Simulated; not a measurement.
# How long does CCSD(T) take for C5H5NOS?

C5H5NOS (SMILES O=Cc1cc(S)c[nH]1) has 13 atoms, and is taken here as neutral and with spin multiplicity 1. A run at the CCSD(T)/def2-SVP level (141 basis functions) finished in 57 s, on 2 threads of an Arm Neoverse V1. Every run below took under a minute.

Neighbour distances include: C–S 1.77 Å, C–O 1.22 Å, C–N 1.35 to 1.38 Å, C–C 1.39 to 1.45 Å. Single points, computed with an electronic-structure code. Each one ran with 2 threads of an Arm Neoverse V1.

| Method | Basis | Energy (hartree) | Correlation energy (hartree) | Wall time | Notes |
| --- | --- | --- | --- | --- | --- |
| MP2 | def2-TZVPP (329 functions) | −720.60353 | −1.39317 | 20 s | 12 frozen orbitals |
| CCSD(T) | def2-SVP (141 functions) | −719.92140 | −1.21358 | 57 s | 12 frozen orbitals |

No ratio is drawn from the two times, since the runs differ in settings.

Another geometry was used too. Neighbour distances include: C–S 1.76 Å, C–O 1.21 Å, C–N 1.35 to 1.37 Å, C–C 1.38 to 1.44 Å. Single point, run with an electronic-structure code. Settings: def2-SVP (141 functions); no search from other starts. r²SCAN-D4 took 3.6 s on 2 threads of an Arm Neoverse V1. Result: energy −721.12676 hartree, HOMO–LUMO gap 3.24 eV.

The CCSD(T)/def2-SVP run was launched with `dft run input.yaml --threads 2 --pin off --max-ram 5220MiB --events-out events.jsonl --progress --plain --runs-dir runs`.

Each time is the wall time of a single run on a shared host, where other jobs can slow it. The program was a development build of December 2026, and later builds may differ in speed. Unless noted, its times include a search for a lower state from other starts. Results belong to these settings; their convergence is not shown here.
